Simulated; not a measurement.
# How long does r²SCAN take for Pt?

The system is a periodic cell of composition Pt. A run at the r²SCAN level (36 atoms, 2×2×2 k mesh) needed 5.6 s, on one NVIDIA H100 GPU and 2 threads of an AMD EPYC 7R13 (Zen 3). Every run below took under ten seconds.

Cell: 36 atoms, space group Fm-3m, edges of 8.421, 8.421 and 11.228 Å, angles of 60°, 15.64 Å³ per atom. Single points with forces and stress, computed with an electronic-structure code. Settings: a 2×2×2 k mesh; no spin polarisation. Each run used one NVIDIA H100 GPU and 2 threads of an AMD EPYC 7R13 (Zen 3).
- LDA (plane waves to 420 eV with PAW (an earlier set)): 4.5 s; no gap, pressure −17.0 GPa
- PBE (plane waves to 420 eV with PAW (an earlier set)): 3.5 s; no gap, pressure −1.7 GPa
- r²SCAN (plane waves to 500 eV with PAW (an earlier set)): 5.6 s; no gap, pressure −7.7 GPa

No ratio to PBE is drawn for r²SCAN, since the runs differ in settings.

Each time is the wall time of a single run on a shared host, where other jobs can slow it. Other jobs may have used the GPU too. The times of the program are those of a development build of December 2026. The 2×2×2 mesh is coarse, and a denser one would cost more. Results belong to these settings; their convergence is not shown here.
